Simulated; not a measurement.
# Mg2Zn3O5 at 2 levels of theory: results, times and hardware

The system is a crystal of composition Mg2Zn3O5. A run at the r²SCAN level (10 atoms, 12×12×12 k mesh) needed 4.5 min, on 4 threads of an Intel Xeon at 2.5 GHz (Skylake/Cascade Lake).

Cell: 10 atoms, space group I4/mmm, edges of 10.967 Å, angles of 164.1°, 164.1° and 22.6°, 9.95 Å³ per atom. Single points, run with an electronic-structure code. Settings: a 12×12×12 k mesh; no spin polarisation. Each run used 4 threads of an Intel Xeon at 2.5 GHz (Skylake/Cascade Lake).

| Method | Basis | Gap (eV) | Pressure (GPa) | Largest force (eV/Å) | Wall time | Notes |
| --- | --- | --- | --- | --- | --- | --- |
| PBE | PAW, 420 eV | 1.57 | – | – | 32 s | started from an earlier run; also analysis of states |
| r²SCAN | PAW, 500 eV | 2.19 | −6.7 | 0.083 | 4.5 min | also forces, stress, bands on a path, DOS, Bader charges, populations and fields on a grid |

No cost ratio is given, since the runs differ in settings.

The r²SCAN run was launched with `dft run input.yaml --threads 4 --pin off --max-ram 8192MiB --backend cpu --events-out ev --progress --plain --runs-dir out`.

Each time is the wall time of a single run on a shared host, where other jobs can slow it. The times of the program are those of a development build of December 2026. Gaps are read on the k mesh, which can miss the band edges. Results belong to these settings; their convergence is not shown here.
